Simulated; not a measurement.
# SnN3H4: results and run times by method

SnN3H4 (SMILES N=[N][SnH][NH2]) has 8 atoms, and is taken here as neutral and with spin multiplicity 2. A run at the r²SCAN-D4/def2-SVP level (88 basis functions) took 8.4 s, on 2 threads of an Intel Xeon at 2.5 GHz (Skylake/Cascade Lake).

Neighbour distances: Sn–N 2.10 to 2.30 Å, N–N 1.17 Å, Sn–H 1.86 Å, N–H 1.01 to 1.03 Å. Single points, computed with an electronic-structure code. Settings: unrestricted. Hardware for each run: 2 threads of an Intel Xeon at 2.5 GHz (Skylake/Cascade Lake).

| Method | Basis | Energy (hartree) | Wall time | Notes |
| --- | --- | --- | --- | --- |
| r²SCAN-D4 | def2-SVP (88 functions) | −380.73792 | 8.4 s | no search from other starts; core potential |
| HF | STO-3G (46 functions) | −6126.71412 | 13 s |  |

No cost ratio is given, since the runs differ in settings. ⟨S²⟩ of the unrestricted determinant reaches 0.94, against 0.75 for a pure spin state.

The r²SCAN-D4/def2-SVP run was launched with `dft run input.yaml --threads 2 --pin off --max-ram 4350MiB --events-out events.jsonl --progress --plain --runs-dir runs`.

Times are wall-clock times, each measured once on a shared host, where other jobs can slow it. The program was a development build of December 2026, and later builds may differ in speed. Unless noted, its times include a search for a lower state from other starts. Results belong to these settings; their convergence is not shown here.
